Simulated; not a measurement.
# The cost of calculations on Si3H7SF

Si3H7SF (SMILES F[SiH](S)[SiH2][SiH3]) has 12 atoms, and is taken here as neutral and with spin multiplicity 1. A run at the CCSD(T)/def2-SVP level (121 basis functions) needed 22 s, on 2 threads of an Intel Xeon at 2.5 GHz (Skylake/Cascade Lake).

Neighbour distances include: Si–S 2.14 Å, Si–Si 2.34 to 2.35 Å, Si–F 1.63 Å, S–H 1.35 Å. Single points, run with an electronic-structure code. Each run used 2 threads of an Intel Xeon at 2.5 GHz (Skylake/Cascade Lake).

| Method | Basis | Energy (hartree) | Correlation energy (hartree) | Wall time | Notes |
| --- | --- | --- | --- | --- | --- |
| MP2 | def2-TZVPP (297 functions) | −1368.82595 | −0.80089 | 27 s | 21 frozen orbitals |
| CCSD(T) | def2-SVP (121 functions) | −1368.14767 | −0.70484 | 22 s | 21 frozen orbitals |

No ratio is drawn from the two times, since the runs differ in settings.

Another geometry was used too. Neighbour distances include: Si–S 2.17 Å, Si–Si 2.31 to 2.33 Å, Si–F 1.63 Å, S–H 1.32 Å. Single point, run with an electronic-structure code. Settings: def2-SVP (121 functions); no search from other starts. r²SCAN-D4 took 11 s on 2 threads of an Intel Xeon at 2.5 GHz (Skylake/Cascade Lake). Result: energy −1370.16599 hartree, HOMO–LUMO gap 4.72 eV.

The CCSD(T)/def2-SVP run was launched with `dft run input.yaml --threads 2 --pin off --max-ram 5220MiB --events-out events.jsonl --progress --plain --runs-dir runs`.

Each time is the wall time of a single run on a host shared with other jobs, which makes it rough. The times of the program are those of a development build of December 2026. Unless noted, its times include a search for a lower state from other starts. Results belong to these settings; their convergence is not shown here.
